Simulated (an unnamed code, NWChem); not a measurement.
# Timings for C4H7N: PBE, CCSD(T) and more

C4H7N (SMILES C#CCNC) has 12 atoms, and is taken here as neutral and with spin multiplicity 1. A run at the CCSD(T)/def2-TZVPP level (253 basis functions) needed 97 s in the unnamed code, on 4 threads of an Arm Neoverse V2.

Neighbour distances: C–N 1.45 Å, C–C 1.20 to 1.45 Å, N–H 1.01 Å, C–H 1.06 to 1.11 Å. Single points, run with the unnamed code. Each run used 4 threads of an Arm Neoverse V2.

| Method | Basis | Energy (hartree) | Correlation energy (hartree) | HOMO–LUMO gap (eV) | Dipole (D) | Wall time | Notes |
| --- | --- | --- | --- | --- | --- | --- | --- |
| LDA | def2-TZVPP (253 functions) | −209.46002 | – | 4.88 | – | 0.90 s |  |
| BLYP-D4 | def2-TZVPP (253 functions) | −211.30743 | – | 5.04 | – | 1.5 s |  |
| B97M-V | def2-TZVPP (253 functions) | −211.37603 | – | 5.79 | – | 6.0 s |  |
| r²SCAN-D4 | def2-TZVPP (253 functions) | −211.25250 | – | 5.68 | 1.17 | 3.1 s | also forces |
| CAM-B3LYP-D4 | def2-TZVPP (253 functions) | −211.27489 | – | 9.82 | – | 2.0 s |  |
| HSE06-D4 | def2-TZVPP (253 functions) | −211.11629 | – | 6.66 | – | 1.9 s |  |
| PBE0-D4 | def2-TZVPP (253 functions) | −211.12911 | – | 7.45 | – | 1.8 s |  |
| B2PLYP | def2-TZVPP (253 functions) | −211.19664 | – | – | – | 3.6 s | 5 frozen orbitals |
| MP2 | def2-QZVPP (495 functions) | −210.92062 | −0.91625 | – | – | 16 s | 5 frozen orbitals |
| RPA@PBE | def2-TZVPP (253 functions) | −211.34852 | −1.39954 | – | – | 3.6 s | 5 frozen orbitals |
| CCSD(T) | def2-TZVPP (253 functions) | −210.93056 | −0.93586 | – | – | 97 s | 5 frozen orbitals |

On like hardware and at like settings, B2PLYP/def2-TZVPP took about 2.4 times as long as BLYP-D4/def2-TZVPP, RPA@PBE/def2-TZVPP about 2.4 times and CCSD(T)/def2-TZVPP about 65 times. No ratio to BLYP-D4/def2-TZVPP is drawn for r²SCAN-D4/def2-TZVPP or MP2/def2-QZVPP, since the runs differ in settings.

Neighbour distances at the start: C–N 1.45 to 1.46 Å, C–C 1.22 to 1.47 Å, N–H 1.03 Å, C–H 1.08 to 1.13 Å. Geometry optimisations, computed with the unnamed code.

| Method | Basis | Energy (hartree) | Dipole (D) | Wall time | Hardware |
| --- | --- | --- | --- | --- | --- |
| PBE-D4 | def2-SVP (105 functions) | −210.87006 | 1.31 | 10 s | 4 threads, Arm Neoverse N1 |
| r²SCAN-D4 | def2-TZVPP (253 functions) | −211.25205 | 1.39 | 45 s | 4 threads, Arm Neoverse V2 |
| B3LYP-D4 | def2-TZVPP (253 functions) | −211.40413 | 1.37 | 47 s | 4 threads, Arm Neoverse V2 |

No ratio to PBE-D4/def2-SVP is drawn for r²SCAN-D4/def2-TZVPP or B3LYP-D4/def2-TZVPP, since the runs differ in hardware and settings.

Neighbour distances: C–N 1.45 Å, C–C 1.20 to 1.45 Å, N–H 1.01 Å, C–H 1.06 to 1.11 Å. Single points with forces, run with NWChem 7.3.0. Each run used 1 thread of an Intel Xeon Platinum 8559C (Emerald Rapids).

| Method | Basis | Energy (hartree) | HOMO–LUMO gap (eV) | Dipole (D) |
| --- | --- | --- | --- | --- |
| r²SCAN | 6-31G (59 functions) | −211.09971 | 5.67 | 1.39 |
| HF | def2-SVP (105 functions) | −209.75733 | – | – |
| PBE0 | def2-SVP (105 functions) | −210.88727 | – | 1.18 |

No ratio to r²SCAN/6-31G is drawn for PBE0/def2-SVP, since the runs differ in settings.

The CCSD(T)/def2-TZVPP run was launched with `dft run in.yaml --threads 4 --pin off --events-out ev --progress --plain --max-ram 10444MiB`.

Times are wall-clock times, each measured once on a shared host, where other jobs can slow it. The unnamed code was a development build of December 2026, and later builds may differ in speed. Unless noted, its times include a search for a lower state from other starts. The results hold for the settings shown, and need not be converged.
